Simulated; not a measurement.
# How long does PBE-QIDH take for CH8GeSi2?

CH8GeSi2 has 12 atoms, and is taken here with a charge of +1 and with spin multiplicity 2. A run at the PBE-QIDH/cc-pVTZ-DK level (253 basis functions) needed 67 s, on 4 threads of an Arm Neoverse V1. Every run below took under five minutes.

Neighbour distances include: Ge–Si 2.40 Å, Ge–C 1.99 Å, Si–Si 2.35 Å, Si–C 1.89 Å. Single points, computed with an electronic-structure code. Settings: unrestricted. Each one ran with 4 threads of an Arm Neoverse V1.

| Method | Basis | Energy (hartree) | Wall time | Notes |
| --- | --- | --- | --- | --- |
| B97M-V | STO-3G (49 functions) | −2667.31324 | 8.5 s | also forces |
| ωB97M-V | def2-TZVPP (275 functions) | −2698.39265 | 2.3 min | density fitting |
| PBE-QIDH | cc-pVTZ-DK (253 functions) | −2720.50399 | 67 s | 20 frozen orbitals; scalar-relativistic; also forces |

No ratio to B97M-V/STO-3G is drawn for ωB97M-V/def2-TZVPP or PBE-QIDH/cc-pVTZ-DK, since the runs differ in settings.

The PBE-QIDH/cc-pVTZ-DK run was launched with `dft run in.yaml --threads 4 --pin off --events-out ev --progress --plain --max-ram 10444MiB`.

Each time is the wall time of a single run on a host shared with other jobs, which makes it rough. The program was a development build of December 2026, and later builds may differ in speed. Unless noted, its times include a search for a lower state from other starts. Results belong to these settings; their convergence is not shown here.
